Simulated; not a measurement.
# Timings for C4H8F2Si: PBE, B3LYP and more

C4H8F2Si (SMILES C[Si](F)(F)C1CC1) has 15 atoms, and is taken here as neutral and with spin multiplicity 1. A geometry optimisation at the B3LYP-D4/def2-TZVP level (271 basis functions) needed 98 s, on 4 threads of an Intel Xeon at 2.5 GHz (Skylake/Cascade Lake). Every run below took under five minutes.

Neighbour distances at the start: Si–F 1.64 Å, Si–C 1.85 to 1.86 Å, C–C 1.50 to 1.52 Å, C–H 1.10 to 1.11 Å. Geometry optimisations, run with an electronic-structure code.

| Method | Basis | Energy (hartree) | Dipole (D) | Wall time | Hardware |
| --- | --- | --- | --- | --- | --- |
| PBE-D4 | def2-SVP (142 functions) | −645.62989 | 2.61 | 14 s | 4 threads, Intel Xeon at 2.5 GHz (Skylake/Cascade Lake) |
| r²SCAN-D4 | def2-TZVP (271 functions) | −646.51508 | 2.55 | 86 s | 4 threads, Intel Xeon at 2.5 GHz (Skylake/Cascade Lake) |
| HF | 6-31G* (125 functions) | −644.05579 | 2.74 | 30 s | 4 threads, Intel Xeon at 2.5 GHz (Skylake/Cascade Lake) |
| B3LYP-D4 | def2-TZVP (271 functions) | −646.75926 | 2.60 | 98 s | 4 threads, Intel Xeon at 2.5 GHz (Skylake/Cascade Lake) |
| PBE0-D4 | def2-TZVP (271 functions) | −646.21974 | 2.59 | 13 s | 8 threads, Intel Xeon 6975P-C (Granite Rapids) |

No ratio to PBE-D4/def2-SVP is drawn for r²SCAN-D4/def2-TZVP, B3LYP-D4/def2-TZVP or PBE0-D4/def2-TZVP, since the runs differ in hardware or settings.

The B3LYP-D4/def2-TZVP run was launched with `dft run input.yaml --threads 4 --pin off --max-ram 10240MiB --backend cpu --events-out ev --progress --plain --runs-dir out`.

Times are wall-clock times, each measured once on a host shared with other jobs, which makes it rough. The program was a development build of December 2026, and later builds may differ in speed. Unless noted, its times include a search for a lower state from other starts. The results hold for the settings shown, and need not be converged.
